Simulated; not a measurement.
# Timings for C3H12HfSSi: PBE, PBE0 and more

C3H12HfSSi has 18 atoms, and is taken here with a charge of +1 and with spin multiplicity 2. A run at the PBE0-D4/def2-TZVP level (279 basis functions) needed 73 s, on 4 threads of an Arm Neoverse V2. Every run below took under five minutes.

Neighbour distances include: Hf–S 2.48 Å, Hf–Si 3.33 Å, Hf–C 2.21 to 2.22 Å, Si–S 2.15 Å. Single points, computed with an electronic-structure code. Settings: def2-TZVP (279 functions); unrestricted; no search from other starts; core potential. Hardware for each run: 4 threads of an Arm Neoverse V2.

| Method | Energy (hartree) | Wall time | Notes |
| --- | --- | --- | --- |
| LDA | −853.22442 | 5.0 s | started from an earlier run |
| PBE-D4 | −856.59484 | 11 s | started from an earlier run |
| PBE0-D4 | −856.63294 | 73 s |  |

No ratio to PBE-D4 is drawn for PBE0-D4, since the runs differ in settings.

The PBE0-D4 run was launched with `dft run in.yaml --threads 4 --pin off --events-out ev --progress --plain --max-ram 4787MiB`.

Each time is the wall time of a single run on a host shared with other jobs, which makes it rough. The program was a development build of December 2026, and later builds may differ in speed. The results hold for the settings shown, and need not be converged.
